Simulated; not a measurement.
What PBE and CCSDT(Q) cost for SiAsH4

SiAsH4 has 6 atoms, and is taken here as neutral and with spin multiplicity 2. A run at the CCSDT(Q)/cc-pVTZ level (133 basis functions) needed 72 s, on one NVIDIA H100 GPU and 2 threads of an AMD EPYC 7R13 (Zen 3).

Neighbour distances: Si–As 2.36 Å, As–H 1.52 Å, Si–H 1.49 Å. Single points, run with an electronic-structure code.

Method         Basis                    Energy (hartree)  Correlation energy (hartree)  Wall time  Hardware                                            Notes
PBE            cc-pVTZ (133 functions)  −2527.28101       –                             5.5 s      1 × NVIDIA H100 + 2 threads, AMD EPYC 7R13 (Zen 3)  unrestricted
r²SCAN         cc-pVTZ (133 functions)  −2527.73965       –                             3.3 s      1 × NVIDIA H100 + 2 threads, AMD EPYC 7R13 (Zen 3)  unrestricted
HF             cc-pVTZ (133 functions)  −2525.47813       –                             2.7 s      1 thread, AMD EPYC 7R13 (Zen 3)                     unrestricted
B3LYP          cc-pVTZ (133 functions)  −2527.84344       –                             3.8 s      1 × NVIDIA H100 + 2 threads, AMD EPYC 7R13 (Zen 3)  unrestricted
PBE0           cc-pVTZ (133 functions)  −2527.37869       –                             3.0 s      1 × NVIDIA H100 + 2 threads, AMD EPYC 7R13 (Zen 3)  unrestricted
ωB97M-V        cc-pVTZ (133 functions)  −2527.60869       –                             4.7 s      1 × NVIDIA H100 + 2 threads, AMD EPYC 7R13 (Zen 3)  unrestricted
B2PLYP         cc-pVTZ (133 functions)  −2527.23316       –                             3.2 s      1 × NVIDIA H100 + 2 threads, AMD EPYC 7R13 (Zen 3)  19 frozen orbitals; unrestricted
RPA@PBE        cc-pVTZ (133 functions)  −2525.95157       −0.51131                      4.5 s      1 × NVIDIA H100 + 2 threads, AMD EPYC 7R13 (Zen 3)  19 frozen orbitals; unrestricted
MRCISD+Q(5,8)  STO-3G (31 functions)    −2497.26727       –                             4.5 s      1 thread, Arm Neoverse V2                           frozen core; restricted open-shell
CCSD(T)        cc-pVTZ (133 functions)  −2525.78358       −0.30541                      3.8 s      1 × NVIDIA H100 + 2 threads, AMD EPYC 7R13 (Zen 3)  19 frozen orbitals; unrestricted
CCSDT(Q)       cc-pVTZ (133 functions)  −2525.78558       −0.30741                      72 s       1 × NVIDIA H100 + 2 threads, AMD EPYC 7R13 (Zen 3)  19 frozen orbitals; unrestricted

No ratio to PBE/cc-pVTZ is drawn for the higher levels, because of different hardware or settings or searches for a lower state. CCSDT(Q)/cc-pVTZ lies 2.00 millihartree below CCSD(T)/cc-pVTZ.

Another geometry was used too. Neighbour distances: Si–As 2.34 Å, As–H 1.34 to 1.58 Å, Si–H 1.43 to 1.48 Å. The geometry need not be a minimum. Single points, run with an electronic-structure code. Settings: cc-pVDZ (65 functions); unrestricted. Each run used 1 thread of an Arm Neoverse V2.

Method  Energy (hartree)  Correlation energy (hartree)  Wall time  Notes
PBE     −2527.17291       –                             2.3 s
MP2     −2525.57155       −0.19893                      0.90 s     19 frozen orbitals; no search from other starts

No ratio is drawn from the two times, since the runs differ in settings.

The CCSDT(Q)/cc-pVTZ run was launched with:
    dft run in.yaml --threads 2 --pin off --events-out ev --progress --plain --max-ram 24576MiB --backend cuda --devices 0, --max-vram 18GiB

Each time is the wall time of a single run on a shared host, where other jobs can slow it. Other jobs may have used the GPU too. The program was a development build of December 2026, and later builds may differ in speed. Unless noted, its times include a search for a lower state from other starts. Results belong to these settings; their convergence is not shown here.
